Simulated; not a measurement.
# What r²SCAN and CCSD(T) cost for B2H2SO

B2H2SO (SMILES BOB=S) has 6 atoms, and is taken here as neutral and with spin multiplicity 1. A run at the CCSD(T)/def2-TZVPP level (163 basis functions) needed 20 s, on 2 threads of an Arm Neoverse V2. Every run below took under a minute.

Neighbour distances: B–S 1.62 Å, B–O 1.31 to 1.37 Å, B–H 1.20 to 1.21 Å. Single points, computed with an electronic-structure code. Hardware for each run: 2 threads of an Arm Neoverse V2.

| Method | Basis | Energy (hartree) | Correlation energy (hartree) | HOMO–LUMO gap (eV) | Dipole (D) | Wall time | Notes |
| --- | --- | --- | --- | --- | --- | --- | --- |
| PBE0 | def2-TZVPD (178 functions) | −524.17483 | – | 5.96 | 2.50 | 2.8 s | also forces |
| CCSD(T) | def2-TZVPP (163 functions) | −523.73086 | −0.63501 | – | – | 20 s | 8 frozen orbitals |

No ratio is drawn from the two times, since the runs differ in settings.

Another geometry was used too. Neighbour distances: B–S 1.62 Å, B–O 1.27 to 1.32 Å, B–H 1.18 Å. Single point, run with an electronic-structure code. Settings: def2-SVP (70 functions); no search from other starts. r²SCAN-D4 took 1.2 s on 2 threads of an Arm Neoverse V2. Result: energy −524.08833 hartree.

The CCSD(T)/def2-TZVPP run was launched with `dft run input.yaml --threads 2 --pin off --max-ram 4350MiB --events-out events.jsonl --progress --plain --runs-dir runs`.

Each time is the wall time of a single run on a host shared with other jobs, which makes it rough. The program was a development build of December 2026, and later builds may differ in speed. Unless noted, its times include a search for a lower state from other starts. The results hold for the settings shown, and need not be converged.
